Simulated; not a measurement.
# How long does PBE0 take for TiB?

TiB (SMILES [B][Ti]) has 2 atoms, and is taken here as neutral and with spin multiplicity 6, which need not be its ground state. A run at the PBE0-D4/def2-SVP level (45 basis functions) took 0.95 s, on 2 threads of an AMD EPYC 9R45 (Zen 5). Every run below took under ten seconds.

Neighbour distances: Ti–B 2.03 Å. Single points, run with an electronic-structure code. Settings: unrestricted. Hardware for each run: 2 threads of an AMD EPYC 9R45 (Zen 5).

| Method | Basis | Energy (hartree) | Wall time | Notes |
| --- | --- | --- | --- | --- |
| LDA | def2-TZVPP | −871.77271 | 2.4 s |  |
| PBE-D4 | def2-TZVPP | −873.84243 | 7.0 s |  |
| r²SCAN-D4 | def2-TZVPP | −874.05974 | 9.2 s |  |
| B3LYP-D4 | def2-TZVPP | −874.11710 | 1.6 s |  |
| PBE0-D4 | def2-SVP (45 functions) | −873.72142 | 0.95 s |  |
| ωB97M-V | def2-TZVPP | −874.01782 | 8.5 s |  |
| B2PLYP | def2-TZVPP | −873.89593 | 5.0 s | 6 frozen orbitals |

No ratio to PBE-D4/def2-TZVPP is drawn for the higher levels, because of different settings or searches for a lower state.

The PBE0-D4/def2-SVP run was launched with `dft run input.yaml --threads 2 --pin off --max-ram 5120MiB --backend cpu --events-out ev --progress --plain --runs-dir out`.

Each time is the wall time of a single run on a shared host, where other jobs can slow it. The times of the program are those of a development build of December 2026. Unless noted, its times include a search for a lower state from other starts. The results hold for the settings shown, and need not be converged.
